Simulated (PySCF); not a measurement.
# What BP86 and B3LYP cost for C5H7S2Yb

C5H7S2Yb has 15 atoms, and is taken here as neutral and with spin multiplicity 1. A run at the B3LYP level (174 basis functions) needed 13 s in PySCF, on 4 threads of an Arm Neoverse V1, building on an earlier run. Every run below took under a minute.

Neighbour distances include: Yb–S 2.55 to 2.56 Å, Yb–C 2.59 Å, C–C 1.42 Å, S–H 1.35 Å. Single points with forces, run with PySCF 2.14.0. Settings: Yb lcecp-1-SVP with ECP59, C def2-SVP, H def2-SVP, S def2-SVP (174 functions); density fitting; 13 f electrons in the core, outside the multiplicity; started from an earlier run. Hardware for each run: 4 threads of an Arm Neoverse V1.
- BP86: 13 s; energy −1030.42377 hartree, HOMO–LUMO gap 3.27 eV, dipole 1.41 D
- B3LYP: 13 s; energy −1030.33871 hartree, HOMO–LUMO gap 4.63 eV, dipole 1.56 D

No ratio is drawn from the two times, because of a start from an earlier run.

The B3LYP run was launched with `OMP_NUM_THREADS=4 python run.py`.

Each time is the wall time of a single run on a shared host, where other jobs can slow it. Results belong to these settings; their convergence is not shown here.
